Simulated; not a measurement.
# The cost of calculations on C5H9N

C5H9N has 15 atoms, and is taken here with a charge of +1 and with spin multiplicity 2. A run at the CCSD(T)/def2-TZVPP level (312 basis functions) took 36 s, on one NVIDIA H100 GPU and 2 threads of an AMD EPYC 7R13 (Zen 3). Every run below took under a minute.

Neighbour distances: C–N 1.45 Å, C–C 1.33 to 1.53 Å, N–H 1.01 Å, C–H 1.09 to 1.10 Å. Single points, run with an electronic-structure code. Settings: unrestricted. Each run used one NVIDIA H100 GPU and 2 threads of an AMD EPYC 7R13 (Zen 3).

| Method | Basis | Energy (hartree) | Correlation energy (hartree) | Wall time | Notes |
| --- | --- | --- | --- | --- | --- |
| PBE-D4 | def2-TZVPP (312 functions) | −250.13774 | – | 14 s |  |
| r²SCAN-D4 | def2-TZVPP (312 functions) | −250.31073 | – | 21 s |  |
| B3LYP-D4 | def2-TZVPP (312 functions) | −250.47863 | – | 22 s |  |
| PBE0-D4 | def2-TZVPP (312 functions) | −250.16314 | – | 17 s |  |
| ωB97M-V | def2-TZVPP (312 functions) | −250.33028 | – | 17 s |  |
| B2PLYP | def2-TZVPP (312 functions) | −250.22363 | – | 12 s | 6 frozen orbitals |
| MP2 | def2-QZVPP (612 functions) | −249.87968 | −1.04910 | 16 s | 6 frozen orbitals |
| CCSD(T) | def2-TZVPP (312 functions) | −249.90981 | −1.09024 | 36 s | 6 frozen orbitals |

No ratio to PBE-D4/def2-TZVPP is drawn for the higher levels, because of different settings or searches for a lower state.

The CCSD(T)/def2-TZVPP run was launched with `dft run in.yaml --threads 2 --pin off --events-out ev --progress --plain --max-ram 32768MiB --backend cuda --devices 0, --max-vram 18GiB`.

Times are wall-clock times, each measured once on a host shared with other jobs, which makes it rough. Other jobs may have used the GPU too. The times of the program are those of a development build of December 2026. Unless noted, its times include a search for a lower state from other starts. The results hold for the settings shown, and need not be converged.
